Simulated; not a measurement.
# Na3Cl3: results and run times by method

Na3Cl3 has 6 atoms, and is taken here with a charge of −1 and with spin multiplicity 2. A run at the CCSD(T)/def2-SVPD level (135 basis functions) finished in 66 s, on 4 threads of an Intel Xeon Platinum 8488C (Sapphire Rapids), building on an earlier run.

Neighbour distances: Na–Cl 2.47 to 2.56 Å, Na–Na 3.66 Å. Single points, run with an electronic-structure code. Settings: unrestricted; no search from other starts. Each run used 4 threads of an Intel Xeon Platinum 8488C (Sapphire Rapids).

| Method | Basis | Energy (hartree) | Correlation energy (hartree) | Wall time | Notes |
| --- | --- | --- | --- | --- | --- |
| PBE-D4 | def2-TZVPD (243 functions) | −1866.94497 | – | 6.5 s | started from an earlier run; also forces |
| r²SCAN-D4 | def2-TZVPD (243 functions) | −1867.67992 | – | 11 s | started from an earlier run |
| HF | STO-3G (54 functions) | −1843.34858 | – | 0.35 s |  |
| BHLYP-D4 | def2-TZVPD (243 functions) | −1867.84534 | – | 12 s | started from an earlier run |
| HSE06-D4 | def2-TZVPD (243 functions) | −1867.06319 | – | 12 s | started from an earlier run |
| PBE0-D4 | def2-TZVPD (243 functions) | −1867.10188 | – | 13 s | started from an earlier run |
| MP2 | def2-TZVPD (243 functions) | −1865.53771 | −1.09338 | 7.5 s | 18 frozen orbitals; started from an earlier run |
| CCSD(T) | def2-SVPD (135 functions) | −1864.36040 | −0.52540 | 66 s | 18 frozen orbitals; started from an earlier run |

No ratio to PBE-D4/def2-TZVPD is drawn for the higher levels, since the runs differ in settings. The highest filled level lies above zero in at least one run, where the extra charge is then held only by the finite basis.

The CCSD(T)/def2-SVPD run was launched with `dft run in.yaml --threads 4 --pin off --events-out ev --progress --plain --max-ram 4787MiB`.

Times are wall-clock times, each measured once on a host shared with other jobs, which makes it rough. The times of the program are those of a development build of December 2026. The results hold for the settings shown, and need not be converged.
